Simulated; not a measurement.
# Timings for C2H6MoO2: PBE, CCSD(T) and more

C2H6MoO2 has 11 atoms, and is taken here as neutral and with spin multiplicity 3, which need not be its ground state. A run at the CCSD(T)/def2-SVP level (117 basis functions) needed 2.4 min, on 2 threads of an Arm Neoverse V2.

Neighbour distances: Mo–O 1.69 Å, Mo–C 2.10 Å, C–H 1.10 to 1.11 Å. Single points, run with an electronic-structure code. Settings: def2-TZVP (200 functions); unrestricted; no search from other starts; core potential. Each run used 4 threads of an Arm Neoverse V2.

| Method | Energy (hartree) | Wall time | Notes |
| --- | --- | --- | --- |
| PBE-D4 | −298.33120 | 5.5 s | started from an earlier run |
| r²SCAN-D4 | −298.46754 | 30 s | started from an earlier run |
| PBE0-D4 | −298.26007 | 18 s |  |

No ratio to PBE-D4 is drawn for r²SCAN-D4 or PBE0-D4, because of different settings or a start from an earlier run.

Another geometry was used too. Neighbour distances: Mo–O 1.66 to 1.91 Å, Mo–C 2.10 Å, C–H 1.10 Å. Single points, computed with an electronic-structure code. Settings: unrestricted; core potential. Hardware for each run: 2 threads of an Arm Neoverse V2.

| Method | Basis | Energy (hartree) | Correlation energy (hartree) | Wall time | Notes |
| --- | --- | --- | --- | --- | --- |
| MP2 | def2-TZVPP (264 functions) | −297.88797 | −1.33936 | 77 s | 4 frozen orbitals |
| CCSD(T) | def2-SVP (117 functions) | −297.30437 | −1.06969 | 2.4 min | 4 frozen orbitals |

No cost ratio is given, since the runs differ in settings.

The CCSD(T)/def2-SVP run was launched with `dft run input.yaml --threads 2 --pin off --max-ram 5220MiB --events-out events.jsonl --progress --plain --runs-dir runs`.

Each time is the wall time of a single run on a shared host, where other jobs can slow it. The times of the program are those of a development build of December 2026. Unless noted, its times include a search for a lower state from other starts. The results hold for the settings shown, and need not be converged.
